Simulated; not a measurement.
# SbHBr2 at 11 levels of theory: results, times and hardware

SbHBr2 (SMILES [Br][SbH][Br]) has 4 atoms, and is taken here as neutral and with spin multiplicity 1. A run at the CCSD(T)/def2-TZVPP level (160 basis functions) needed 35 s, on 2 threads of an Arm Neoverse V1. Every run below took under a minute.

Neighbour distances: Sb–Br 2.50 Å, Sb–H 1.72 Å. Single points, computed with an electronic-structure code. Each run used 2 threads of an Arm Neoverse V1.

| Method | Basis | Energy (hartree) | Correlation energy (hartree) | HOMO–LUMO gap (eV) | Dipole (D) | Wall time | Notes |
| --- | --- | --- | --- | --- | --- | --- | --- |
| LDA | def2-TZVPP (160 functions) | −5381.75831 | – | 3.64 | – | 1.4 s | core potential |
| BLYP-D4 | def2-TZVPP (160 functions) | −5389.25816 | – | 3.71 | – | 2.4 s | core potential |
| B97M-V | def2-TZVPP (160 functions) | −5388.31868 | – | 4.31 | – | 11 s | core potential |
| r²SCAN-D4 | def2-TZVPP (160 functions) | −5389.31112 | – | 4.19 | 2.38 | 6.0 s | core potential; also forces |
| HSE06-D4 | def2-TZVPP (160 functions) | −5388.66766 | – | 4.86 | – | 3.9 s | core potential |
| PBE0-D4 | def2-TZVPP (160 functions) | −5388.66037 | – | 5.61 | – | 3.7 s | core potential |
| r²SCANh-D4 | def2-TZVPP (160 functions) | −5389.29665 | – | 4.87 | – | 6.5 s | core potential |
| PBE-QIDH | def2-TZVPP (160 functions) | −5387.83461 | – | – | – | 7.5 s | 22 frozen orbitals; core potential |
| MP2 | x2c-TZVPPall (170 functions) | −11688.57587 | −0.91906 | – | – | 7.0 s | 36 frozen orbitals |
| RPA@PBE | def2-TZVPP (160 functions) | −5385.99086 | −1.28652 | – | – | 5.5 s | 22 frozen orbitals; core potential |
| CCSD(T) | def2-TZVPP (160 functions) | −5385.67982 | −0.92411 | – | – | 35 s | 22 frozen orbitals; core potential |

On like hardware and at like settings, PBE-QIDH/def2-TZVPP took about 5.4 times as long as LDA/def2-TZVPP, RPA@PBE/def2-TZVPP about 3.9 times and CCSD(T)/def2-TZVPP about 25 times. No ratio to LDA/def2-TZVPP is drawn for r²SCAN-D4/def2-TZVPP or MP2/x2c-TZVPPall, since the runs differ in settings.

The CCSD(T)/def2-TZVPP run was launched with `dft run in.yaml --threads 2 --pin off --events-out ev --progress --plain --max-ram 4352MiB`.

Times are wall-clock times, each measured once on a host shared with other jobs, which makes it rough. The times of the program are those of a development build of December 2026. Unless noted, its times include a search for a lower state from other starts. Results belong to these settings; their convergence is not shown here.
